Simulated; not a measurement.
Si8H15 at 3 levels of theory: results, times and hardware

Si8H15 has 23 atoms, and is taken here with a charge of +1 and with spin multiplicity 1. A run at the B3LYP-D4/def2-TZVP level (386 basis functions) needed 21 s, on 4 threads of an Arm Neoverse V2, building on an earlier run. Every run below took under a minute.

Neighbour distances: Si–Si 2.34 to 2.36 Å, Si–H 1.51 Å. Single points, run with an electronic-structure code. Settings: def2-TZVP (386 functions); no search from other starts. Hardware for each run: 4 threads of an Arm Neoverse V2.

Method    Energy (hartree)  HOMO–LUMO gap (eV)  Wall time  Notes
PBE-D4    −2323.54845       0.46                9.5 s      started from an earlier run
B3LYP-D4  −2324.94729       1.69                21 s       started from an earlier run
PBE0-D4   −2323.77876       2.05                21 s

No ratio to PBE-D4 is drawn for B3LYP-D4 or PBE0-D4, because of different settings or a start from an earlier run.

The B3LYP-D4 run was launched with:
    dft run in.yaml --threads 4 --pin off --events-out ev --progress --plain --max-ram 6963MiB

Times are wall-clock times, each measured once on a shared host, where other jobs can slow it. The times of the program are those of a development build of December 2026. The results hold for the settings shown, and need not be converged.
